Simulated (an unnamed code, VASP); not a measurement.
# Sr2Ca6F16 at 2 levels of theory: results, times and hardware

The system is an interface cell of composition Sr2Ca6F16. A run at the HSE06 level (24 atoms, 4×4×1 k mesh) took 66 s in the unnamed code, on 7 threads of an Arm Neoverse V2.

Cell: 24 atoms, edges of 3.833, 3.833 and 22.292 Å, angles of 90°. Single point with forces, populations and analysis of states, run with the unnamed code. Settings: plane waves to 420 eV with PAW; a 4×4×1 k mesh; no spin polarisation. HSE06 took 66 s on 7 threads of an Arm Neoverse V2. Result: gap 9.28 eV, largest force 0.013 eV/Å.

The cell is the same as above. Single point with forces, stress and fields on a grid, run with VASP 6.6.1. Settings: plane waves to 520 eV with PAW (Ca_sv, F, Sr_sv); a 6×6×1 k mesh; no spin polarisation. PBEsol result: gap 7.01 eV, largest force 0.011 eV/Å.

Each time is the wall time of a single run on a shared host, where other jobs can slow it. The unnamed code was a development build of December 2026, and later builds may differ in speed. Gaps lie between the cell's highest filled and lowest empty level on the k mesh. Results belong to these settings; their convergence is not shown here.
